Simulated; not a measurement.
# C7H3N2P at 3 levels of theory: results, times and hardware

C7H3N2P (SMILES N#Cc1cpcc(C#N)c1) has 13 atoms, and is taken here as neutral and with spin multiplicity 1. A run at the CCSD(T)/def2-SVP level (159 basis functions) took 97 s, on 2 threads of an Arm Neoverse V2.

Neighbour distances: C–P 1.74 Å, C–N 1.16 Å, C–C 1.40 to 1.44 Å, C–H 1.09 Å. Single points, run with an electronic-structure code. Each run used 2 threads of an Arm Neoverse V2.
- MP2 (def2-TZVPP, 363 functions; 14 frozen orbitals): 25 s; energy −718.15223 hartree, correlation energy −1.58558 hartree
- CCSD(T) (def2-SVP, 159 functions; 14 frozen orbitals): 97 s; energy −717.43093 hartree, correlation energy −1.40620 hartree

No ratio is drawn from the two times, since the runs differ in settings.

Another geometry was used too. Neighbour distances: C–P 1.73 Å, C–N 1.15 Å, C–C 1.39 to 1.42 Å, C–H 1.08 Å. Single point, computed with an electronic-structure code. Settings: def2-SVP (159 functions); no search from other starts. r²SCAN-D4 took 3.9 s on 2 threads of an Arm Neoverse V2. Result: energy −718.72688 hartree, HOMO–LUMO gap 4.16 eV.

The CCSD(T)/def2-SVP run was launched with `dft run input.yaml --threads 2 --pin off --max-ram 5220MiB --events-out events.jsonl --progress --plain --runs-dir runs`.

Times are wall-clock times, each measured once on a shared host, where other jobs can slow it. The program was a development build of December 2026, and later builds may differ in speed. Unless noted, its times include a search for a lower state from other starts. The results hold for the settings shown, and need not be converged.
